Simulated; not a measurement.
# CH2F2OS: results and run times by method

CH2F2OS (SMILES OC(F)(F)S) has 7 atoms, and is taken here as neutral and with spin multiplicity 1. A run at the MP2/def2-TZVPP level (194 basis functions) finished in 6.3 s, on 1 thread of an AMD EPYC (Zen 3). Every run below took under a minute.

Neighbour distances include: C–S 1.82 Å, C–F 1.36 to 1.37 Å, C–O 1.36 Å, S–H 1.35 Å. Single points, run with an electronic-structure code. Hardware for each run: 1 thread of an AMD EPYC (Zen 3).

| Method | Basis | Energy (hartree) | Correlation energy (hartree) | HOMO–LUMO gap (eV) | Dipole (D) | Wall time | Notes |
| --- | --- | --- | --- | --- | --- | --- | --- |
| PBE0 | def2-TZVPD (221 functions) | −712.11673 | – | 7.59 | 1.64 | 12 s | also forces |
| MP2 | def2-TZVPP (194 functions) | −711.52573 | −1.07287 | – | – | 6.3 s | 9 frozen orbitals |
| CCSD(T) | def2-SVP (84 functions) | −710.78988 | −0.86595 | – | – | 8.1 s | 9 frozen orbitals |

No ratio to PBE0/def2-TZVPD is drawn for MP2/def2-TZVPP or CCSD(T)/def2-SVP, since the runs differ in settings.

Another geometry was used too. Neighbour distances include: C–S 1.82 Å, C–F 1.36 Å, C–O 1.33 Å, S–H 1.33 Å. Single point, computed with an electronic-structure code. Settings: def2-SVP (84 functions); no search from other starts. r²SCAN-D4 took 4.8 s on 1 thread of an AMD EPYC (Zen 3). Result: energy −711.87666 hartree.

The MP2/def2-TZVPP run was launched with `dft run input.yaml --threads 1 --pin off --max-ram 2610MiB --events-out events.jsonl --progress --plain --runs-dir runs`.

Times are wall-clock times, each measured once on a host shared with other jobs, which makes it rough. The program was a development build of December 2026, and later builds may differ in speed. Unless noted, its times include a search for a lower state from other starts. The results hold for the settings shown, and need not be converged.
